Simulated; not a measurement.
# C2H4ClNSi at 8 levels of theory: results, times and hardware

C2H4ClNSi (SMILES NC1=C[SiH]1Cl) has 9 atoms, and is taken here as neutral and with spin multiplicity 1. A run at the CCSD(T)/def2-TZVPP level (233 basis functions) needed 66 s, on 4 threads of an Intel Xeon Platinum 8488C (Sapphire Rapids). Every run below took under five minutes.

Neighbour distances include: Si–Cl 2.06 Å, Si–C 1.77 to 1.80 Å, C–N 1.34 Å, C–C 1.36 Å. Single points, run with an electronic-structure code. Each run used 4 threads of an Intel Xeon Platinum 8488C (Sapphire Rapids).

| Method | Basis | Energy (hartree) | Correlation energy (hartree) | HOMO–LUMO gap (eV) | Dipole (D) | Wall time | Notes |
| --- | --- | --- | --- | --- | --- | --- | --- |
| PBE-D4 | def2-TZVPP (233 functions) | −882.64262 | – | 5.16 | 3.08 | 2.2 s | also forces |
| r²SCAN-D4 | def2-TZVPP (233 functions) | −883.00705 | – | 5.63 | 3.07 | 3.6 s | also forces |
| B3LYP-D4 | def2-TZVPP (233 functions) | −883.18454 | – | 6.69 | 2.92 | 4.0 s | also forces |
| PBE0-D4 | def2-TZVPP (233 functions) | −882.71474 | – | 7.17 | – | 2.7 s |  |
| ωB97X-V | def2-TZVPP (233 functions) | −882.98018 | – | 11.43 | – | 6.5 s |  |
| B2PLYP | def2-TZVPP (233 functions) | −882.77213 | – | – | – | 4.7 s | 13 frozen orbitals |
| MP2 | def2-QZVPP (431 functions) | −881.93096 | −0.88763 | – | – | 18 s | 13 frozen orbitals |
| CCSD(T) | def2-TZVPP (233 functions) | −881.91784 | −0.90227 | – | – | 66 s | 13 frozen orbitals |

On like hardware and at like settings, r²SCAN-D4/def2-TZVPP took about 1.6 times as long as PBE-D4/def2-TZVPP, and B3LYP-D4/def2-TZVPP about 1.9 times. No ratio to PBE-D4/def2-TZVPP is drawn for the other higher levels, since the runs differ in settings.

The CCSD(T)/def2-TZVPP run was launched with `dft run in.yaml --threads 4 --pin off --events-out ev --progress --plain --max-ram 10444MiB`.

Each time is the wall time of a single run on a shared host, where other jobs can slow it. The times of the program are those of a development build of December 2026. Unless noted, its times include a search for a lower state from other starts. The results hold for the settings shown, and need not be converged.
